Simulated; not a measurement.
The cost of calculations on CH2AlSi

CH2AlSi has 5 atoms, and is taken here as neutral and with spin multiplicity 2. A run at the CCSD(T)/def2-TZVPP level (143 basis functions) needed 30 s, on 2 threads of an Arm Neoverse V1. Every run below took under a minute.

Neighbour distances include: Al–Si 2.32 Å, Si–C 1.77 Å, Al–C 1.89 Å, Si–H 1.50 Å. Single points, computed with an electronic-structure code. Settings: def2-TZVPP (143 functions); unrestricted. Each run used 2 threads of an Arm Neoverse V1.

Method     Energy (hartree)  Correlation energy (hartree)  Wall time  Notes
PBE-D4     −570.82305        –                             3.0 s
r²SCAN-D4  −571.07540        –                             6.5 s
B3LYP-D4   −571.19875        –                             3.2 s
PBE0-D4    −570.86921        –                             3.1 s
ωB97M-V    −571.09101        –                             13 s
CCSD(T)    −570.17357        −0.37431                      30 s       11 frozen orbitals

No ratio to PBE-D4 is drawn for the higher levels, because of different settings or searches for a lower state.

The CCSD(T) run was launched with:
    dft run in.yaml --threads 2 --pin off --events-out ev --progress --plain --max-ram 4352MiB

Each time is the wall time of a single run on a host shared with other jobs, which makes it rough. The program was a development build of December 2026, and later builds may differ in speed. Unless noted, its times include a search for a lower state from other starts. Results belong to these settings; their convergence is not shown here.
